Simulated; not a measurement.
# The cost of calculations on CH5ISn2

CH5ISn2 has 9 atoms, and is taken here as neutral and with spin multiplicity 1. A run at the r²SCAN-D4/def2-SVP level (117 basis functions) finished in 3.6 s, on 2 threads of an Arm Neoverse V1. Every run below took under ten seconds.

Neighbour distances: Sn–I 2.86 to 2.93 Å, Sn–Sn 3.17 Å, Sn–C 2.26 to 2.27 Å, C–H 1.09 to 1.10 Å. No bond of normal length joins CH2ISn2, H, H and H, which come within 0.82 Å. Single points, run with an electronic-structure code. Each run used 2 threads of an Arm Neoverse V1.
- r²SCAN-D4 (def2-SVP, 117 functions; no search from other starts; core potential): 3.6 s; energy −767.63717 hartree
- HF (STO-3G, 91 functions): 2.2 s; energy −18817.53979 hartree

No ratio is drawn from the two times, since the runs differ in settings.

The r²SCAN-D4/def2-SVP run was launched with `dft run input.yaml --threads 2 --pin off --max-ram 4350MiB --events-out events.jsonl --progress --plain --runs-dir runs`.

Times are wall-clock times, each measured once on a shared host, where other jobs can slow it. The program was a development build of December 2026, and later builds may differ in speed. Unless noted, its times include a search for a lower state from other starts. Results belong to these settings; their convergence is not shown here.
